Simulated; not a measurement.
# What PBE and HSE06 cost for Si127N

The system is a supercell of composition Si127N with a charge of −1 per cell. A run at the HSE06 level (128 atoms, 1×1×1 shifted k mesh) finished in 30 s, on one NVIDIA H100 GPU and 4 threads of an AMD EPYC 7R13 (Zen 3), building on an earlier run. Every run below took under a minute.

Cell: 128 atoms, edges of 15.471 Å, angles of 60°, 20.46 Å³ per atom. Single points with forces, run with an electronic-structure code. Settings: no spin polarisation. Each run used one NVIDIA H100 GPU and 4 threads of an AMD EPYC 7R13 (Zen 3).
- PBE (plane waves to 420 eV with PAW (an earlier set); 2×2×2 shifted mesh; started from an earlier run; also populations and analysis of states): 18 s; gap 0.25 eV, largest force 0.143 eV/Å
- r²SCAN (plane waves to 500 eV with PAW (an earlier set); 2×2×2 shifted mesh): 8.2 s; gap 0.31 eV, largest force 0.164 eV/Å
- HSE06 (plane waves to 420 eV with PAW (an earlier set); 1×1×1 shifted mesh; started from an earlier run; also populations and analysis of states): 30 s; gap 0.75 eV, largest force 0.097 eV/Å

No ratio to PBE is drawn for r²SCAN or HSE06, since the runs differ in settings. At one k point in this cell, the results of HSE06 may be off.

Times are wall-clock times, each measured once on a shared host, where other jobs can slow it. Other jobs may have used the GPU too. The program was a development build of December 2026, and later builds may differ in speed. Gaps lie between the cell's highest filled and lowest empty level on the k mesh. The results hold for the settings shown, and need not be converged.
